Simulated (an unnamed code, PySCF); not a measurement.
# Timings for C4H5NO2S2: r²SCAN and more

C4H5NO2S2 (SMILES CS(=O)(=O)c1cnsc1) has 14 atoms, and is taken here as neutral and with spin multiplicity 1. An NMR calculation at the PBE0/pcSseg-1 level (192 basis functions) finished in PySCF.

Neighbour distances include: S–O 1.43 to 1.44 Å, N–S 1.63 Å, C–S 1.71 to 1.81 Å, C–N 1.30 Å. Single points, run with the unnamed code. Hardware for each run: 4 threads of an Arm Neoverse V1.
- r²SCAN-D4 (def2-SVP, 159 functions; no search from other starts): 3.0 s; energy −1156.16872 hartree
- HF (STO-3G, 58 functions): 0.34 s; energy −1139.87626 hartree

No ratio is drawn from the two times, since the runs differ in settings.

Neighbour distances include: S–O 1.43 to 1.44 Å, N–S 1.63 Å, C–S 1.71 to 1.81 Å, C–N 1.30 Å. NMR calculation with field gradients, computed with PySCF 2.14.0 (with in-house routines). Settings: pcSseg-1 (192 functions); density fitting; PBE0. Result: mean C shielding 55.9 ppm, mean H shielding 26.53 ppm, HOMO–LUMO gap 6.68 eV.

The r²SCAN-D4/def2-SVP run was launched with `dft run input.yaml --threads 4 --pin off --max-ram 7830MiB --events-out events.jsonl --progress --plain --runs-dir runs`.

Times are wall-clock times, each measured once on a shared host, where other jobs can slow it. The unnamed code was a development build of December 2026, and later builds may differ in speed. Unless noted, its times include a search for a lower state from other starts. The results hold for the settings shown, and need not be converged.
